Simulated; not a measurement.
# What r²SCAN and HSE06 cost for MgC64

The system is a supercell of composition MgC64 with a charge of +1 per cell. A run at the HSE06 level (65 atoms, 1×1×1 shifted k mesh) needed 1.8 min, on 7 threads of an Arm Neoverse V2. Every run below took under five minutes.

Cell: 65 atoms, edges of 7.108 Å, angles of 90°, 5.52 Å³ per atom. Single points with forces, populations and analysis of states, run with an electronic-structure code. Settings: a 1×1×1 shifted k mesh; spin-polarised; symmetry off. Each run used 7 threads of an Arm Neoverse V2.

| Method | Basis | Gap (eV) | Largest force (eV/Å) | Net moment (μB) | Wall time |
| --- | --- | --- | --- | --- | --- |
| r²SCAN | PAW, 500 eV | 1.39 | 0.225 | 1.00 | 29 s |
| HSE06 | PAW, 420 eV | – | 0.256 | – | 1.8 min |

No ratio is drawn from the two times, since the runs differ in settings. At one k point in this cell, the results of HSE06 may be off.

The HSE06 run was launched with `dft run in.yaml --threads 7 --pin off --max-ram 13300MiB --runs-dir r --events-out ev --progress --plain`.

Times are wall-clock times, each measured once on a shared host, where other jobs can slow it. The times of the program are those of a development build of December 2026. With spin, its times can include a search for a lower state. Gaps lie between the cell's highest filled and lowest empty level on the k mesh. The 1×1×1 mesh is coarse, and a denser one would cost more. The results hold for the settings shown, and need not be converged.
